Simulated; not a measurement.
# Si48O95 at 3 levels of theory: results, times and hardware

The system is a supercell of composition Si48O95 with a charge of +2 per cell. A run at the HSE06 level (143 atoms, 1×1×1 k mesh) took 19 s, on one NVIDIA H100 GPU and 4 threads of an AMD EPYC 7R13 (Zen 3), building on an earlier run. Every run below took under a minute.

Cell: 143 atoms, edges of 11.362, 14.372 and 14.189 Å, angles of 90°, 90° and 108.4°, 15.37 Å³ per atom. Single points with forces, computed with an electronic-structure code. Settings: a 1×1×1 k mesh; no spin polarisation. Each one ran with one NVIDIA H100 GPU and 4 threads of an AMD EPYC 7R13 (Zen 3).
- PBE (plane waves to 420 eV with PAW (an earlier set); started from an earlier run): 3.3 s; gap 5.16 eV, largest force 0.026 eV/Å
- r²SCAN (plane waves to 500 eV with PAW (an earlier set)): 3.8 s; gap 5.83 eV, largest force 0.674 eV/Å
- HSE06 (plane waves to 420 eV with PAW (an earlier set); started from an earlier run; also populations and analysis of states): 19 s; gap 6.96 eV, largest force 0.805 eV/Å

No ratio to PBE is drawn for r²SCAN or HSE06, since the runs differ in settings. The gap is 1.80 eV wider with HSE06 than with PBE.

Each time is the wall time of a single run on a host shared with other jobs, which makes it rough. Other jobs may have used the GPU too. The times of the program are those of a development build of December 2026. Gaps lie between the cell's highest filled and lowest empty level on the k mesh. The results hold for the settings shown, and need not be converged.
